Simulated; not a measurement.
# Timings for Si48C47Se: PBEsol and HSE06

The system is a supercell of composition Si48C47Se with a charge of +1 per cell. A run at the HSE06 level (96 atoms, 1×1×1 shifted k mesh) took 48 s, on one NVIDIA GB300 GPU and 8 threads of an Arm Neoverse V2.

Cell: 96 atoms, edges of 9.234, 10.663 and 10.076 Å, angles of 90°, 10.33 Å³ per atom. Single point with forces, populations and analysis of states, computed with an electronic-structure code. Settings: plane waves to 420 eV with PAW; a 1×1×1 shifted k mesh; spin-polarised; symmetry off. HSE06 took 48 s on one NVIDIA GB300 GPU and 8 threads of an Arm Neoverse V2. Result: largest force 0.176 eV/Å.

At one k point in this cell, the results of HSE06 may be off.

Starting cell: 96 atoms, edges of 9.234, 10.663 and 10.076 Å, angles of 90°, 10.33 Å³ per atom. Its atoms' positions may differ from those above. Relaxation of the atoms, computed with an electronic-structure code. Further output: populations. Settings: plane waves to 420 eV with PAW; a 1×1×1 shifted k mesh; spin-polarised; symmetry off. PBEsol took 11 s on one NVIDIA GB300 GPU and 8 threads of an Arm Neoverse V2. Result: gap 0.20 eV, net moment 1.00 μB.

The HSE06 run was launched with `dft run in.yaml --threads 8 --pin off --max-ram 118750MiB --runs-dir r --events-out ev --progress --plain --backend cuda --devices 0,`.

Each time is the wall time of a single run on a host shared with other jobs, which makes it rough. Other jobs may have used the GPU too. The times of the program are those of a development build of December 2026. With spin, its times can include a search for a lower state. Gaps lie between the cell's highest filled and lowest empty level on the k mesh. Results belong to these settings; their convergence is not shown here.
